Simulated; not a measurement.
The cost of calculations on WH8O2

WH8O2 has 11 atoms, and is taken here as neutral and with spin multiplicity 1. A geometry optimisation at the PBE0-D4/def2-SVP level (100 basis functions) needed 36 s, on 2 threads of an Intel Xeon Platinum 8175M (Skylake). Every run below took under a minute.

Neighbour distances at the start: W–O 1.90 to 1.92 Å, W–H 1.66 to 1.70 Å, O–H 0.96 to 0.97 Å, H–H 0.72 Å. No bond of normal length joins WH6O2 and H2, which come within 2.22 Å. Geometry optimisation, run with an electronic-structure code. Settings: def2-SVP (100 functions); core potential. PBE0-D4 took 36 s on 2 threads of an Intel Xeon Platinum 8175M (Skylake). Result: energy −222.01319 hartree, dipole 2.75 D.

Neighbour distances at the start: W–O 1.93 to 1.94 Å, W–H 1.68 to 1.70 Å, O–H 0.98 Å, H–H 0.73 Å. No bond of normal length joins WH6O2 and H2, which come within 2.22 Å. Geometry optimisation, computed with an electronic-structure code. Settings: def2-SVP (100 functions); core potential. PBE-D4 took 40 s on 2 threads of an Arm Neoverse V1. Result: energy −222.06516 hartree, dipole 3.93 D.

The PBE0-D4 run was launched with:
    dft run input.yaml --threads 2 --pin off --max-ram 3072MiB --backend cpu --events-out ev --progress --plain --runs-dir out

Each time is the wall time of a single run on a host shared with other jobs, which makes it rough. The program was a development build of December 2026, and later builds may differ in speed. Unless noted, its times include a search for a lower state from other starts. The results hold for the settings shown, and need not be converged.
